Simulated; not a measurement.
# How long does CCSD(T) take for C3H8OSi?

C3H8OSi (SMILES CC(C)[Si]O) has 13 atoms, and is taken here as neutral and with spin multiplicity 1. A run at the CCSD(T)/def2-TZVPP level (278 basis functions) finished in 2.8 min, on 4 threads of an Arm Neoverse V2. Every run below took under five minutes.

Neighbour distances include: Si–O 1.65 Å, Si–C 1.93 Å, C–C 1.52 to 1.53 Å, O–H 0.96 Å. Single points, run with an electronic-structure code. Hardware for each run: 4 threads of an Arm Neoverse V2.

| Method | Basis | Energy (hartree) | Correlation energy (hartree) | HOMO–LUMO gap (eV) | Dipole (D) | Wall time | Notes |
| --- | --- | --- | --- | --- | --- | --- | --- |
| LDA | def2-TZVPP (278 functions) | −481.11690 | – | 2.58 | – | 1.3 s |  |
| revPBE-D4 | def2-TZVPP (278 functions) | −483.85170 | – | 2.71 | – | 2.0 s |  |
| B97M-V | def2-TZVPP (278 functions) | −483.85011 | – | 3.09 | – | 9.0 s |  |
| r²SCAN-D4 | def2-TZVPP (278 functions) | −483.80321 | – | 2.97 | 2.54 | 4.5 s | also forces |
| HSE06-D4 | def2-TZVPP (278 functions) | −483.58217 | – | 3.80 | – | 2.9 s |  |
| PBE0-D4 | def2-TZVPP (278 functions) | −483.60027 | – | 4.57 | – | 2.6 s |  |
| r²SCANh-D4 | def2-TZVPP (278 functions) | −483.79306 | – | 3.69 | – | 4.6 s |  |
| B2PLYP | def2-TZVPP (278 functions) | −483.66004 | – | – | – | 6.0 s | 9 frozen orbitals |
| MP2 | def2-QZVPP (538 functions) | −483.10132 | −0.93637 | – | – | 26 s | 9 frozen orbitals |
| RPA@PBE | def2-TZVPP (278 functions) | −483.54777 | −1.45634 | – | – | 5.5 s | 9 frozen orbitals |
| CCSD(T) | def2-TZVPP (278 functions) | −483.10745 | −0.96062 | – | – | 2.8 min | 9 frozen orbitals |

On like hardware and at like settings, B2PLYP/def2-TZVPP took about 4.6 times as long as LDA/def2-TZVPP, RPA@PBE/def2-TZVPP about 4.2 times and CCSD(T)/def2-TZVPP about 130 times. No ratio to LDA/def2-TZVPP is drawn for r²SCAN-D4/def2-TZVPP or MP2/def2-QZVPP, since the runs differ in settings.

The CCSD(T)/def2-TZVPP run was launched with `dft run in.yaml --threads 4 --pin off --events-out ev --progress --plain --max-ram 10444MiB`.

Each time is the wall time of a single run on a host shared with other jobs, which makes it rough. The times of the program are those of a development build of December 2026. Unless noted, its times include a search for a lower state from other starts. The results hold for the settings shown, and need not be converged.
